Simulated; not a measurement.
# What PBE and HSE06 cost for Hf7WO16

The system is a supercell of composition Hf7WO16 with a charge of +2 per cell. A run at the HSE06 level (24 atoms, 1×1×1 shifted k mesh) took 12 s, on 8 threads of an Intel Xeon 6975P-C (Granite Rapids), building on an earlier run. Every run below took under a minute.

Cell: 24 atoms, edges of 7.192, 7.352 and 7.330 Å, angles of 58.7°, 60.8° and 60.5°, 11.41 Å³ per atom. Single points with forces, computed with an electronic-structure code. Settings: a 1×1×1 shifted k mesh; no spin polarisation. Each run used 8 threads of an Intel Xeon 6975P-C (Granite Rapids).

| Method | Basis | Gap (eV) | Largest force (eV/Å) | Wall time | Notes |
| --- | --- | --- | --- | --- | --- |
| PBE | PAW (an earlier set), 550 eV | 2.80 | 0.031 | 2.0 s |  |
| r²SCAN | PAW (an earlier set), 500 eV | 3.11 | 0.357 | 2.6 s |  |
| HSE06 | PAW (an earlier set), 420 eV | 4.23 | 0.782 | 12 s | started from an earlier run; also populations and analysis of states |

No ratio to PBE is drawn for r²SCAN or HSE06, since the runs differ in settings.

The HSE06 run was launched with `dft run input.yaml --threads 8 --pin off --max-ram 18841MiB --backend cpu --events-out ev --progress --plain --runs-dir out`.

Each time is the wall time of a single run on a shared host, where other jobs can slow it. The program was a development build of December 2026, and later builds may differ in speed. Gaps lie between the cell's highest filled and lowest empty level on the k mesh. The 1×1×1 mesh is coarse, and a denser one would cost more. Results belong to these settings; their convergence is not shown here.
